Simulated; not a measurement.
# What r²SCAN and CCSD(T) cost for C4H9BNP

C4H9BNP (SMILES C#CB(P)N(C)C) has 16 atoms, and is taken here as neutral and with spin multiplicity 1. A run at the CCSD(T)/def2-SVP level (147 basis functions) finished in 32 s, on 4 threads of an Arm Neoverse V1. Every run below took under a minute.

Neighbour distances include: B–P 1.95 Å, C–N 1.45 Å, C–C 1.22 Å, B–N 1.40 Å. Single points, run with an electronic-structure code. Each one ran with 4 threads of an Arm Neoverse V1.

| Method | Basis | Energy (hartree) | Correlation energy (hartree) | Wall time | Notes |
| --- | --- | --- | --- | --- | --- |
| MP2 | def2-TZVPP (354 functions) | −577.77876 | −1.11832 | 11 s | 11 frozen orbitals |
| CCSD(T) | def2-SVP (147 functions) | −577.30480 | −1.02094 | 32 s | 11 frozen orbitals |

No cost ratio is given, since the runs differ in settings.

Another geometry was used too. Neighbour distances include: B–P 1.94 Å, C–N 1.44 to 1.45 Å, C–C 1.20 Å, B–N 1.38 Å. Single point, run with an electronic-structure code. Settings: def2-SVP (147 functions); no search from other starts. r²SCAN-D4 took 2.2 s on 4 threads of an Arm Neoverse V1. Result: energy −578.31772 hartree.

The CCSD(T)/def2-SVP run was launched with `dft run input.yaml --threads 4 --pin off --max-ram 7830MiB --events-out events.jsonl --progress --plain --runs-dir runs`.

Times are wall-clock times, each measured once on a host shared with other jobs, which makes it rough. The program was a development build of December 2026, and later builds may differ in speed. Unless noted, its times include a search for a lower state from other starts. The results hold for the settings shown, and need not be converged.
